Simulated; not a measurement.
# What PBE and PBE0 cost for Sr4S5

Sr4S5 has 9 atoms, and is taken here with a charge of −1 and with spin multiplicity 2. A run at the PBE0-D4/def2-SVP level (182 basis functions) took 22 s, on 4 threads of an Arm Neoverse V2.

Neighbour distances: Sr–Sr 3.74 to 3.97 Å, Sr–S 2.76 to 3.03 Å, S–S 2.16 Å. Single points, computed with an electronic-structure code. Settings: def2-SVP (182 functions); unrestricted; no search from other starts; core potential. Hardware for each run: 4 threads of an Arm Neoverse V2.
- PBE-D4 (started from an earlier run): 13 s; energy −2112.93431 hartree
- PBE0-D4: 22 s; energy −2113.07493 hartree

No ratio is drawn from the two times, since the runs differ in settings. The highest filled level lies above zero in at least one run, where the extra charge is then held only by the finite basis.

The PBE0-D4 run was launched with `dft run in.yaml --threads 4 --pin off --events-out ev --progress --plain --max-ram 4787MiB`.

Times are wall-clock times, each measured once on a host shared with other jobs, which makes it rough. The program was a development build of December 2026, and later builds may differ in speed. Results belong to these settings; their convergence is not shown here.
